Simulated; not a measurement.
# C4H9GaS at 11 levels of theory: results, times and hardware

C4H9GaS has 15 atoms, and is taken here as neutral and with spin multiplicity 1. A run at the CCSD(T)/def2-TZVPP level (340 basis functions) finished in 16 s, on one NVIDIA H100 GPU and 2 threads of an AMD EPYC 7R13 (Zen 3).

Neighbour distances include: Ga–S 2.61 Å, Ga–C 2.00 Å, C–S 1.80 to 1.83 Å, C–C 1.33 to 1.50 Å. Single points, run with an electronic-structure code. Hardware for each run: one NVIDIA H100 GPU and 2 threads of an AMD EPYC 7R13 (Zen 3).

| Method | Basis | Energy (hartree) | Correlation energy (hartree) | HOMO–LUMO gap (eV) | Dipole (D) | Wall time | Notes |
| --- | --- | --- | --- | --- | --- | --- | --- |
| BLYP-D4 | def2-TZVPP (340 functions) | −2480.92879 | – | 4.92 | – | 3.6 s |  |
| revPBE-D4 | def2-TZVPP (340 functions) | −2480.70495 | – | 4.99 | – | 4.3 s |  |
| B97M-V | def2-TZVPP (340 functions) | −2480.46248 | – | 5.39 | – | 5.5 s |  |
| r²SCAN-D4 | def2-TZVPP (340 functions) | −2480.79086 | – | 5.40 | 2.94 | 4.8 s | also forces |
| BHLYP-D4 | def2-TZVPP (340 functions) | −2480.80667 | – | 8.70 | – | 4.2 s |  |
| HSE06-D4 | def2-TZVPP (340 functions) | −2480.32813 | – | 6.16 | – | 4.7 s |  |
| PBE0-D4 | def2-TZVPP (340 functions) | −2480.34687 | – | 6.92 | – | 4.5 s |  |
| B2PLYP | def2-TZVPP (340 functions) | −2480.27645 | – | – | – | 7.5 s | 18 frozen orbitals |
| MP2 | def2-QZVPP (657 functions) | −2478.97330 | −1.39757 | – | – | 9.0 s | 18 frozen orbitals |
| RPA@PBE | def2-TZVPP (340 functions) | −2479.23599 | −1.80445 | – | – | 4.3 s | 18 frozen orbitals |
| CCSD(T) | def2-TZVPP (340 functions) | −2478.71295 | −1.19569 | – | – | 16 s | 18 frozen orbitals |

No ratio to BLYP-D4/def2-TZVPP is drawn for the higher levels, because of different settings or a GPU on a shared host.

The CCSD(T)/def2-TZVPP run was launched with `dft run in.yaml --threads 2 --pin off --events-out ev --progress --plain --max-ram 32768MiB --backend cuda --devices 0, --max-vram 18GiB`.

Each time is the wall time of a single run on a shared host, where other jobs can slow it. Other jobs may have used the GPU too. The times of the program are those of a development build of December 2026. Unless noted, its times include a search for a lower state from other starts. Results belong to these settings; their convergence is not shown here.
